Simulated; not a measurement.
# Si12CHO23 at 3 levels of theory: results, times and hardware

The system is a supercell of composition Si12CHO23. A run at the HSE06 level (37 atoms, 1×1×1 shifted k mesh) finished in 38 s, on 8 threads of an Intel Xeon Platinum 8375C (Ice Lake), building on an earlier run. Every run below took under a minute.

Cell: 37 atoms, edges of 7.454, 7.454 and 10.042 Å, angles of 70.3°, 70.3° and 71.4°, 13.00 Å³ per atom. Single points with forces, run with an electronic-structure code. Settings: a 1×1×1 shifted k mesh; spin-polarised; total moment held. Each run used 8 threads of an Intel Xeon Platinum 8375C (Ice Lake).

| Method | Basis | Gap (eV) | Largest force (eV/Å) | Net moment (μB) | Wall time | Notes |
| --- | --- | --- | --- | --- | --- | --- |
| PBE | PAW (an earlier set), 550 eV | 1.88 | 0.004 | 1.00 | 4.9 s |  |
| r²SCAN | PAW (an earlier set), 500 eV | 2.80 | 0.323 | 1.00 | 8.4 s |  |
| HSE06 | PAW (an earlier set), 420 eV | 3.72 | 0.408 | 1.00 | 38 s | started from an earlier run; also populations, field gradients and analysis of states |

No ratio to PBE is drawn for r²SCAN or HSE06, since the runs differ in settings.

The HSE06 run was launched with `dft run input.yaml --threads 8 --pin off --max-ram 18841MiB --backend cpu --events-out ev --progress --plain --runs-dir out`.

Each time is the wall time of a single run on a shared host, where other jobs can slow it. The times of the program are those of a development build of December 2026. With spin, its times can include a search for a lower state. Gaps lie between the cell's highest filled and lowest empty level on the k mesh. The 1×1×1 mesh is coarse, and a denser one would cost more. The results hold for the settings shown, and need not be converged.
